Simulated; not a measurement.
# The cost of calculations on C4H10O

C4H10O has 15 atoms, and is taken here with a charge of −1 and with spin multiplicity 2. A run at the PBE0/def2-SVPD level (183 basis functions) finished in 5.7 s, on 2 threads of an Arm Neoverse V2. Every run below took under ten seconds.

Neighbour distances: C–O 1.43 Å, C–C 1.53 Å, O–H 0.97 Å, C–H 1.10 Å. Single point, run with an electronic-structure code. Settings: def2-SVPD (183 functions); unrestricted; no search from other starts. PBE0 took 5.7 s on 2 threads of an Arm Neoverse V2. Result: energy −233.18785 hartree.

Another geometry was used too. Neighbour distances: C–O 1.43 Å, C–C 1.52 Å, O–H 0.96 Å, C–H 1.09 Å. Single point, computed with an electronic-structure code. Settings: cc-pVDZ (120 functions); unrestricted. BLYP took 8.4 s on 1 thread of an Arm Neoverse V2. Result: energy −233.44131 hartree.

The PBE0/def2-SVPD run was launched with `dft run input.yaml --threads 2 --pin off --max-ram 4350MiB --events-out events.jsonl --progress --plain --runs-dir runs`.

Each time is the wall time of a single run on a host shared with other jobs, which makes it rough. The times of the program are those of a development build of December 2026. Unless noted, its times include a search for a lower state from other starts. The results hold for the settings shown, and need not be converged.
